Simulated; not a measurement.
# The cost of calculations on C10H25GeN

C10H25GeN has 37 atoms, and is taken here as neutral and with spin multiplicity 1. A run at the RPA@PBE/def2-SVP level (311 basis functions) took 39 s, on 4 threads of an Arm Neoverse V2, building on an earlier run. Every run below took under a minute.

Neighbour distances include: Ge–N 1.86 Å, Ge–C 1.97 to 1.98 Å, C–N 1.47 Å, C–C 1.53 to 1.54 Å. Single points, computed with an electronic-structure code. Settings: no search from other starts. Each run used 4 threads of an Arm Neoverse V2.

| Method | Basis | Energy (hartree) | Correlation energy (hartree) | HOMO–LUMO gap (eV) | Dipole (D) | Wall time | Notes |
| --- | --- | --- | --- | --- | --- | --- | --- |
| PBE-D4 | def2-SVP (311 functions) | −2526.38820 | – | 5.14 | – | 8.0 s | started from an earlier run |
| r²SCAN-D4 | def2-TZVP (539 functions) | −2527.78514 | – | 5.60 | 0.59 | 36 s | started from an earlier run; also forces |
| HF | 6-31G (176 functions) | −2522.55334 | – | 14.33 | – | 4.3 s |  |
| B3LYP-D4 | 6-31G (176 functions) | −2527.56481 | – | 7.06 | – | 7.5 s |  |
| PBE0-D4 | def2-SVP (311 functions) | −2526.53841 | – | 7.36 | – | 18 s | started from an earlier run |
| MP2 | def2-SVP (311 functions) | −2524.35325 | −1.86813 | – | – | 20 s | 20 frozen orbitals; started from an earlier run |
| RPA@PBE | def2-SVP (311 functions) | −2525.45044 | −3.06450 | – | – | 39 s | 20 frozen orbitals; started from an earlier run |

On like hardware and at like settings, B3LYP-D4/6-31G took about 1.7 times as long as HF/6-31G. No ratio to HF/6-31G is drawn for PBE0-D4/def2-SVP, MP2/def2-SVP or RPA@PBE/def2-SVP, since the runs differ in settings.

The RPA@PBE/def2-SVP run was launched with `dft run in.yaml --threads 4 --pin off --events-out ev --progress --plain --max-ram 6963MiB`.

Times are wall-clock times, each measured once on a shared host, where other jobs can slow it. The times of the program are those of a development build of December 2026. The results hold for the settings shown, and need not be converged.
